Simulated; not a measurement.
# Timings for Ga12P11H32: PBE, MP2 and more

Ga12P11H32 has 55 atoms, and is taken here with a charge of −1 and with spin multiplicity 1. A run at the MP2/def2-SVP level (742 basis functions) finished in 11 s, on one NVIDIA H100 GPU and 11 threads of an AMD EPYC 7R13 (Zen 3), building on an earlier run.

Neighbour distances: Ga–P 2.33 to 2.45 Å, Ga–H 1.58 to 1.60 Å, P–H 1.43 to 1.44 Å. Single points, run with an electronic-structure code. Settings: no search from other starts. Each one ran with one NVIDIA H100 GPU and 11 threads of an AMD EPYC 7R13 (Zen 3).

| Method | Basis | Energy (hartree) | Correlation energy (hartree) | HOMO–LUMO gap (eV) | Wall time | Notes |
| --- | --- | --- | --- | --- | --- | --- |
| PBE-D4 | def2-TZVP (1175 functions) | −26867.98843 | – | 3.58 | 8.5 s | density fitting; started from an earlier run; also forces |
| r²SCAN-D4 | def2-TZVP (1175 functions) | −26872.80702 | – | 3.94 | 7.5 s | density fitting; started from an earlier run |
| HF | 6-31G (531 functions) | −26841.75315 | – | 10.78 | 3.3 s | density fitting |
| B3LYP-D4 | 6-31G (531 functions) | −26869.46003 | – | 5.34 | 4.1 s | density fitting |
| PBE0-D4 | def2-TZVP (1175 functions) | −26868.82679 | – | 5.29 | 14 s | density fitting; started from an earlier run; also forces |
| MP2 | def2-SVP (742 functions) | −26846.21246 | −4.08291 | – | 11 s | 163 frozen orbitals; started from an earlier run |

No ratio to PBE-D4/def2-TZVP is drawn for the higher levels, because of different settings or a start from an earlier run.

The MP2/def2-SVP run was launched with `dft run in.yaml --threads 11 --pin off --events-out ev --progress --plain --max-ram 166912MiB --backend cuda --devices 0, --max-vram 75GiB`.

Each time is the wall time of a single run on a shared host, where other jobs can slow it. The times of the program are those of a development build of December 2026. The results hold for the settings shown, and need not be converged.
